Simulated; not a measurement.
# Timings for C3H9AlO2: PBE, CCSD(T) and more

C3H9AlO2 (SMILES C[CH](C)[Al]([OH])[OH]) has 15 atoms, and is taken here as neutral and with spin multiplicity 1. A run at the CCSD(T)/def2-TZVPP level (323 basis functions) needed 27 s, on one NVIDIA H100 GPU and 2 threads of an AMD EPYC 7R13 (Zen 3). Every run below took under a minute.

Neighbour distances include: Al–O 1.70 Å, Al–C 1.95 Å, C–C 1.53 Å, O–H 0.95 Å. Single points, run with an electronic-structure code. Hardware for each run: one NVIDIA H100 GPU and 2 threads of an AMD EPYC 7R13 (Zen 3).

| Method | Basis | Energy (hartree) | Correlation energy (hartree) | HOMO–LUMO gap (eV) | Dipole (D) | Wall time | Notes |
| --- | --- | --- | --- | --- | --- | --- | --- |
| PBE-D4 | def2-TZVPP (323 functions) | −512.40009 | – | 5.19 | 1.65 | 16 s | also forces |
| r²SCAN-D4 | def2-TZVPP (323 functions) | −512.68876 | – | 5.88 | 1.76 | 17 s | also forces |
| PBE0-D4 | def2-TZVPP (323 functions) | −512.44431 | – | 7.24 | – | 14 s |  |
| ωB97M-V | def2-TZVPP (323 functions) | −512.73096 | – | 10.95 | 1.80 | 17 s | also forces |
| ωB97X-V | def2-TZVPP (323 functions) | −512.73610 | – | 11.45 | – | 14 s |  |
| B2PLYP | def2-TZVPP (323 functions) | −512.53640 | – | – | – | 20 s | 10 frozen orbitals |
| MP2 | def2-QZVPP (625 functions) | −511.92653 | −1.17205 | – | – | 21 s | 10 frozen orbitals |
| CCSD(T) | def2-TZVPP (323 functions) | −511.91016 | −1.17619 | – | – | 27 s | 10 frozen orbitals |

No ratio to PBE-D4/def2-TZVPP is drawn for the higher levels, because of different settings or a GPU on a shared host. A busy host probably lengthened these runs.

Neighbour distances include: Al–O 1.70 Å, Al–C 1.95 Å, C–C 1.53 Å, O–H 0.95 Å. Single points, run with an electronic-structure code. Settings: def2-TZVPP (323 functions). Each one ran with 4 threads of an Intel Xeon 6975P-C (Granite Rapids).

| Method | Energy (hartree) | Correlation energy (hartree) | HOMO–LUMO gap (eV) | Wall time | Notes |
| --- | --- | --- | --- | --- | --- |
| BLYP-D4 | −512.78978 | – | 5.11 | 2.4 s |  |
| RPA@PBE | −512.43247 | −1.76221 | – | 7.0 s | 10 frozen orbitals |

At the same numerical settings on the same kind of machine, RPA@PBE took about 2.9 times as long as BLYP-D4.

The CCSD(T)/def2-TZVPP run was launched with `dft run in.yaml --threads 2 --pin off --events-out ev --progress --plain --max-ram 32768MiB --backend cuda --devices 0, --max-vram 18GiB`.

Each time is the wall time of a single run on a shared host, where other jobs can slow it. Other jobs may have used the GPU too. The program was a development build of December 2026, and later builds may differ in speed. Unless noted, its times include a search for a lower state from other starts. Results belong to these settings; their convergence is not shown here.
